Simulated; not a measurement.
# What HF and r²SCAN cost for NaSiOClF

NaSiOClF has 5 atoms, and is taken here as neutral and with spin multiplicity 2. A run at the r²SCAN-D4/def2-SVP level (79 basis functions) took 26 s, on 1 thread of an Intel Xeon at 2.5 GHz (Skylake/Cascade Lake).

Neighbour distances include: Na–Cl 2.33 Å, Na–Si 2.82 Å, Si–F 1.61 Å, Si–O 1.51 Å. Single points, run with an electronic-structure code. Settings: unrestricted. Each one ran with 1 thread of an Intel Xeon at 2.5 GHz (Skylake/Cascade Lake).

| Method | Basis | Energy (hartree) | Wall time | Notes |
| --- | --- | --- | --- | --- |
| r²SCAN-D4 | def2-SVP (79 functions) | −1086.56060 | 26 s | no search from other starts |
| HF | STO-3G (37 functions) | −1071.98774 | 7.9 s |  |

No ratio is drawn from the two times, since the runs differ in settings. A busy host probably lengthened the runs of r²SCAN-D4/def2-SVP and HF/STO-3G.

The r²SCAN-D4/def2-SVP run was launched with `dft run input.yaml --threads 1 --pin off --max-ram 2610MiB --events-out events.jsonl --progress --plain --runs-dir runs`.

Times are wall-clock times, each measured once on a shared host, where other jobs can slow it. The times of the program are those of a development build of December 2026. Unless noted, its times include a search for a lower state from other starts. Results belong to these settings; their convergence is not shown here.
